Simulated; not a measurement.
MnCl2 at 9 levels of theory: results, times and hardware

MnCl2 has 3 atoms, and is taken here with a charge of +1 and with spin multiplicity 5, which need not be its ground state. A run at the CCSD(T)/def2-TZVPP level (148 basis functions) took 26 s, on 2 threads of an Intel Xeon 6975P-C (Granite Rapids), building on an earlier run. Every run below took under a minute.

Neighbour distances: Mn–Cl 2.17 Å. Single points, run with an electronic-structure code. Settings: unrestricted. Each one ran with 2 threads of an Intel Xeon 6975P-C (Granite Rapids).

Method        Basis                       Energy (hartree)  Correlation energy (hartree)  Wall time  Notes
LDA           def2-TZVP (119 functions)   −2065.85945       –                             1.4 s      no search from other starts; started from an earlier run
PBE-D4        def2-TZVP (119 functions)   −2070.59098       –                             3.2 s      no search from other starts; started from an earlier run
B97M-V        def2-TZVP (119 functions)   −2070.68946       –                             21 s       no search from other starts; started from an earlier run
r²SCAN-D4     def2-TZVP (119 functions)   −2071.11951       –                             12 s       no search from other starts; started from an earlier run
BHLYP-D4      def2-TZVP (119 functions)   −2071.15672       –                             11 s       no search from other starts; started from an earlier run
CAM-B3LYP-D4  def2-TZVP (119 functions)   −2071.26219       –                             6.5 s      no search from other starts; started from an earlier run
PBE0-D4       def2-TZVP (119 functions)   −2070.67056       –                             29 s
PBE-QIDH      def2-TZVP (119 functions)   −2070.32460       –                             8.0 s      15 frozen orbitals; no search from other starts; started from an earlier run
CCSD(T)       def2-TZVPP (148 functions)  −2069.51366       −0.86915                      26 s       15 frozen orbitals; no search from other starts; started from an earlier run

No ratio to PBE-D4/def2-TZVP is drawn for the higher levels, because of different settings or a start from an earlier run. ⟨S²⟩ of the unrestricted determinant reaches 6.99, against 6.00 for a pure spin state. The T1 diagnostic reaches 0.056, so coupled cluster is less dependable here than usual.

The CCSD(T)/def2-TZVPP run was launched with:
    dft run in.yaml --threads 2 --pin off --events-out ev --progress --plain --max-ram 4352MiB

Times are wall-clock times, each measured once on a shared host, where other jobs can slow it. The program was a development build of December 2026, and later builds may differ in speed. Unless noted, its times include a search for a lower state from other starts. The results hold for the settings shown, and need not be converged.
